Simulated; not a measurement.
# How long does r²SCAN take for YbC?

The system is a crystal of composition YbC. A run at the r²SCAN level (2 atoms, 12×12×12 k mesh) needed 23 s, on 2 threads of an Arm Neoverse V1. Every run below took under a minute.

Cell: 2 atoms, space group Pm-3m, edges of 3.022 Å, angles of 90°, 13.80 Å³ per atom. Single points with forces, stress and populations, computed with an electronic-structure code. Settings: spin-polarised. Hardware for each run: 2 threads of an Arm Neoverse V1.
- PBE (plane waves to 420 eV with PAW; 6×6×6 mesh): 5.4 s; no gap, pressure 1.8 GPa, net moment 0.09 μB
- r²SCAN (plane waves to 500 eV with PAW; 12×12×12 mesh): 23 s; no gap, pressure 0.0 GPa, net moment 0.18 μB

No cost ratio is given, since the runs differ in settings.

The r²SCAN run was launched with `dft run input.yaml --threads 2 --pin off --max-ram 2662MiB --backend cpu --events-out ev --progress --plain --runs-dir out`.

Each time is the wall time of a single run on a shared host, where other jobs can slow it. The program was a development build of December 2026, and later builds may differ in speed. With spin, its times can include a search for a lower state. Results belong to these settings; their convergence is not shown here.
